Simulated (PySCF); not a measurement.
# The cost of calculations on Si4NH9OCl2

Si4NH9OCl2 (SMILES [SiH3]O[SiH](Cl)N[SiH]([SiH3])Cl) has 17 atoms, and is taken here as neutral and with spin multiplicity 1. A run at the CAM-B3LYP/pcseg-1 level (181 basis functions) took 18 s in PySCF, on 1 thread of an Arm Neoverse V1. Every run below took under a minute.

Neighbour distances include: Si–Cl 2.01 to 2.03 Å, Si–Si 2.34 Å, Si–O 1.64 to 1.67 Å, Si–N 1.76 to 1.77 Å. NMR calculation, computed with PySCF 2.14.0 (with in-house routines). Settings: 6-31G* (154 functions); density fitting. mPW1PW91 took 24 s on 1 thread of an Arm Neoverse V1. Result: mean H shielding 28.15 ppm, HOMO–LUMO gap 6.97 eV.

The geometry is the same as above. Single point, run with PySCF 2.14.0 (with in-house routines). Settings: pcseg-1 (181 functions); density fitting. CAM-B3LYP took 18 s on 1 thread of an Arm Neoverse V1. Result: energy −2213.88193 hartree, HOMO–LUMO gap 9.38 eV, dipole 1.18 D.

Times are wall-clock times, each measured once on a shared host, where other jobs can slow it. Results belong to these settings; their convergence is not shown here.
